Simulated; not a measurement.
How long does CCSD(T) take for C4H7F3Si?

C4H7F3Si (SMILES C[SiH2]C=CC(F)(F)F) has 15 atoms, and is taken here as neutral and with spin multiplicity 1. A run at the CCSD(T)/def2-SVP level (151 basis functions) finished in 51 s, on 4 threads of an Arm Neoverse V1.

Neighbour distances include: Si–C 1.88 to 1.90 Å, C–F 1.34 to 1.35 Å, C–C 1.34 to 1.50 Å, Si–H 1.49 Å. Single points, run with an electronic-structure code. Each run used 4 threads of an Arm Neoverse V1.

Method   Basis                       Energy (hartree)  Correlation energy (hartree)  Wall time  Notes
MP2      def2-TZVPP (357 functions)  −744.52095        −1.51974                      13 s       12 frozen orbitals
CCSD(T)  def2-SVP (151 functions)    −743.63212        −1.27999                      51 s       12 frozen orbitals

No cost ratio is given, since the runs differ in settings.

Another geometry was used too. Neighbour distances include: Si–C 1.90 Å, C–F 1.34 to 1.35 Å, C–C 1.32 to 1.49 Å, Si–H 1.46 to 1.47 Å. Single point, run with an electronic-structure code. Settings: def2-SVP (151 functions); no search from other starts. r²SCAN-D4 took 2.3 s on 4 threads of an Arm Neoverse V1. Result: energy −744.97357 hartree.

The CCSD(T)/def2-SVP run was launched with:
    dft run input.yaml --threads 4 --pin off --max-ram 7830MiB --events-out events.jsonl --progress --plain --runs-dir runs

Each time is the wall time of a single run on a shared host, where other jobs can slow it. The times of the program are those of a development build of December 2026. Unless noted, its times include a search for a lower state from other starts. Results belong to these settings; their convergence is not shown here.
